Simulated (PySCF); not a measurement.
# Timings for C3H9Ac: BP86, PBE0 and more

C3H9Ac has 13 atoms, and is taken here as neutral and with spin multiplicity 1. A run at the PBE0 level (174 basis functions) took 13 s in PySCF, on 4 threads of an Arm Neoverse V1, building on an earlier run. Every run below took under a minute.

Neighbour distances: Ac–C 2.55 Å, C–H 1.11 to 1.12 Å. Single points with forces, computed with PySCF 2.14.0. Settings: Ac Stuttgart RSC 1997 with ECP60, C def2-SVP, H def2-SVP (174 functions); density fitting; started from an earlier run. Each run used 4 threads of an Arm Neoverse V1.

| Method | Energy (hartree) | HOMO–LUMO gap (eV) | Dipole (D) | Wall time |
| --- | --- | --- | --- | --- |
| BP86 | −495.39982 | 2.85 | 4.94 | 12 s |
| M06-L | −495.29722 | 3.62 | 6.10 | 22 s |
| PBE0 | −495.05149 | 4.40 | 5.75 | 13 s |
| TPSSh | −495.11611 | 3.60 | 5.66 | 21 s |

No ratio to BP86 is drawn for M06-L, PBE0 or TPSSh, because of a start from an earlier run.

The PBE0 run was launched with `OMP_NUM_THREADS=4 python run.py`.

Each time is the wall time of a single run on a shared host, where other jobs can slow it. Results belong to these settings; their convergence is not shown here.
